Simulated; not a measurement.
The cost of calculations on C5H10F

C5H10F (SMILES C[C+](F)C(C)C) has 16 atoms, and is taken here with a charge of +1 and with spin multiplicity 1. A run at the CCSD(T)/def2-SVP level (134 basis functions) needed 32 s, on 2 threads of an Intel Xeon at 2.7 GHz. Every run below took under a minute.

Neighbour distances: C–F 1.29 Å, C–C 1.46 to 1.59 Å, C–H 1.11 to 1.12 Å. Single points, run with an electronic-structure code. Hardware for each run: 2 threads of an Intel Xeon at 2.7 GHz.

Method   Basis                       Energy (hartree)  Correlation energy (hartree)  HOMO–LUMO gap (eV)  Wall time  Notes
PBE0     def2-SVPD (203 functions)   −295.55489        –                             6.48                6.9 s      also forces
MP2      def2-TZVPP (326 functions)  −295.52233        −1.08375                      –                   13 s       6 frozen orbitals
CCSD(T)  def2-SVP (134 functions)    −295.06660        −0.96939                      –                   32 s       6 frozen orbitals

No ratio to PBE0/def2-SVPD is drawn for MP2/def2-TZVPP or CCSD(T)/def2-SVP, since the runs differ in settings.

Another geometry was used too. Neighbour distances: C–F 1.30 Å, C–C 1.44 to 1.57 Å, C–H 1.09 to 1.10 Å. Single point, run with an electronic-structure code. Settings: def2-SVP (134 functions); no search from other starts. r²SCAN-D4 took 2.0 s on 2 threads of an Intel Xeon at 2.7 GHz. Result: energy −295.70733 hartree.

The CCSD(T)/def2-SVP run was launched with:
    dft run input.yaml --threads 2 --pin off --max-ram 4350MiB --events-out events.jsonl --progress --plain --runs-dir runs

Times are wall-clock times, each measured once on a shared host, where other jobs can slow it. The times of the program are those of a development build of December 2026. Unless noted, its times include a search for a lower state from other starts. The results hold for the settings shown, and need not be converged.
